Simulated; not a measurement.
# GeH2ICl: results and run times by method

GeH2ICl has 5 atoms, and is taken here with a charge of +1 and with spin multiplicity 2. A run at the CCSD(T)/def2-TZVPP level (168 basis functions) took 7.5 s, on one NVIDIA H100 GPU and 2 threads of an AMD EPYC 7R13 (Zen 3).

Neighbour distances: Ge–I 2.50 Å, Ge–Cl 2.14 Å, Ge–H 1.53 Å. Single points, computed with an electronic-structure code. Settings: unrestricted; core potential.

| Method | Basis | Energy (hartree) | Correlation energy (hartree) | Wall time | Hardware | Notes |
| --- | --- | --- | --- | --- | --- | --- |
| PBE-D4 | def2-TZVPP (168 functions) | −2835.33277 | – | 19 s | 2 threads, AMD EPYC 7R13 (Zen 3) |  |
| r²SCAN-D4 | def2-TZVPP (168 functions) | −2835.91909 | – | 38 s | 2 threads, AMD EPYC 7R13 (Zen 3) |  |
| B3LYP-D4 | def2-TZVPP (168 functions) | −2836.00231 | – | 40 s | 2 threads, AMD EPYC 7R13 (Zen 3) |  |
| PBE0-D4 | def2-TZVPP (168 functions) | −2835.44173 | – | 37 s | 2 threads, AMD EPYC 7R13 (Zen 3) |  |
| ωB97M-V | def2-TZVPP (168 functions) | −2835.67528 | – | 41 s | 2 threads, AMD EPYC 7R13 (Zen 3) |  |
| B2PLYP | def2-TZVPP (168 functions) | −2835.16879 | – | 19 s | 2 threads, AMD EPYC 7R13 (Zen 3) | 18 frozen orbitals |
| MP2 | def2-QZVPP (301 functions) | −2833.86049 | −1.35251 | 11 s | 1 × NVIDIA H100 + 2 threads, AMD EPYC 7R13 (Zen 3) | 18 frozen orbitals |
| CCSD(T) | def2-TZVPP (168 functions) | −2833.37956 | −0.92869 | 7.5 s | 1 × NVIDIA H100 + 2 threads, AMD EPYC 7R13 (Zen 3) | 18 frozen orbitals |

No ratio to PBE-D4/def2-TZVPP is drawn for the higher levels, because of different hardware or settings or searches for a lower state.

The CCSD(T)/def2-TZVPP run was launched with `dft run in.yaml --threads 2 --pin off --events-out ev --progress --plain --max-ram 32768MiB --backend cuda --devices 0, --max-vram 18GiB`.

Times are wall-clock times, each measured once on a host shared with other jobs, which makes it rough. Other jobs may have used the GPU too. The times of the program are those of a development build of December 2026. Unless noted, its times include a search for a lower state from other starts. Results belong to these settings; their convergence is not shown here.
